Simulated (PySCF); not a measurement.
What PBE0 and B3LYP cost for C6H9B

C6H9B has 16 atoms, and is taken here as neutral and with spin multiplicity 1. A TDDFT calculation at the B3LYP/def2-SVPD level (212 basis functions) needed 58 s in PySCF, on 1 thread of an Arm Neoverse N1. Every run below took under a minute.

Neighbour distances: C–C 1.33 to 1.53 Å, B–C 1.64 to 1.85 Å, C–H 1.02 to 1.16 Å, B–H 1.14 to 1.20 Å. TDDFT calculation with polarisability and fields on a grid, computed with PySCF 2.14.0 (with in-house routines). Settings: def2-SVPD (212 functions); density fitting. B3LYP (5 singlets and 2 triplets) took 58 s on 1 thread of an Arm Neoverse N1. Result: lowest singlet excitation 3.27 eV, HOMO–LUMO gap 3.93 eV.

The geometry is the same as above. NMR calculation with field gradients, a triplet excitation and fields on a grid, computed with PySCF 2.14.0 (with in-house routines). Settings: pcSseg-1 (164 functions); density fitting. PBE0 took 45 s on 1 thread of an Arm Neoverse N1. Result: mean C shielding 77.1 ppm, mean H shielding 26.49 ppm, HOMO–LUMO gap 4.30 eV.

Each time is the wall time of a single run on a shared host, where other jobs can slow it. The results hold for the settings shown, and need not be converged.
